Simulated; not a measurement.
How long does r²SCAN take for C2H2SSi?

C2H2SSi (SMILES [S-]C1=[C][SiH2]1) has 6 atoms, and is taken here with a charge of −1 and with spin multiplicity 2. A run at the r²SCAN-D4/def2-SVPD level (107 basis functions) finished in 5.1 s, on 2 threads of an Intel Xeon at 2.5 GHz (Skylake/Cascade Lake).

Neighbour distances: C–S 1.64 Å, Si–C 1.84 to 2.09 Å, C–C 1.30 Å, Si–H 1.47 Å. Single points, run with an electronic-structure code. Settings: unrestricted. Each run used 2 threads of an Intel Xeon at 2.5 GHz (Skylake/Cascade Lake).

Method     Basis                      Energy (hartree)  Wall time  Notes
r²SCAN-D4  def2-SVPD (107 functions)  −764.68229        5.1 s      no search from other starts
HF         STO-3G (30 functions)      −754.42581        1.7 s

No ratio is drawn from the two times, since the runs differ in settings. The highest filled level lies above zero in at least one run, where the extra charge is then held only by the finite basis.

The r²SCAN-D4/def2-SVPD run was launched with:
    dft run input.yaml --threads 2 --pin off --max-ram 4350MiB --events-out events.jsonl --progress --plain --runs-dir runs

Each time is the wall time of a single run on a host shared with other jobs, which makes it rough. The times of the program are those of a development build of December 2026. Unless noted, its times include a search for a lower state from other starts. Results belong to these settings; their convergence is not shown here.
